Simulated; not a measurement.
# C3H10B2Si at 3 levels of theory: results, times and hardware

C3H10B2Si (SMILES B[SiH2]BC1CC1) has 16 atoms, and is taken here as neutral and with spin multiplicity 1. A run at the CCSD(T)/def2-SVP level (138 basis functions) took 23 s, on 2 threads of an Intel Xeon at 2.7 GHz. Every run below took under a minute.

Neighbour distances include: B–Si 1.98 to 2.04 Å, C–C 1.50 to 1.58 Å, B–C 1.53 Å, Si–H 1.51 Å. Single points, computed with an electronic-structure code. Each one ran with 2 threads of an Intel Xeon at 2.7 GHz.

| Method | Basis | Energy (hartree) | Correlation energy (hartree) | Wall time | Notes |
| --- | --- | --- | --- | --- | --- |
| MP2 | def2-TZVPP (337 functions) | −458.53474 | −0.83798 | 17 s | 10 frozen orbitals |
| CCSD(T) | def2-SVP (138 functions) | −458.21121 | −0.79507 | 23 s | 10 frozen orbitals |

No cost ratio is given, since the runs differ in settings.

Another geometry was used too. Neighbour distances include: B–Si 1.95 to 1.97 Å, C–C 1.48 to 1.53 Å, B–C 1.54 Å, Si–H 1.48 to 1.49 Å. Single point, run with an electronic-structure code. Settings: def2-SVP (138 functions); no search from other starts. r²SCAN-D4 took 2.8 s on 2 threads of an Intel Xeon at 2.7 GHz. Result: energy −459.07382 hartree.

The CCSD(T)/def2-SVP run was launched with `dft run input.yaml --threads 2 --pin off --max-ram 5220MiB --events-out events.jsonl --progress --plain --runs-dir runs`.

Each time is the wall time of a single run on a host shared with other jobs, which makes it rough. The program was a development build of December 2026, and later builds may differ in speed. Unless noted, its times include a search for a lower state from other starts. Results belong to these settings; their convergence is not shown here.
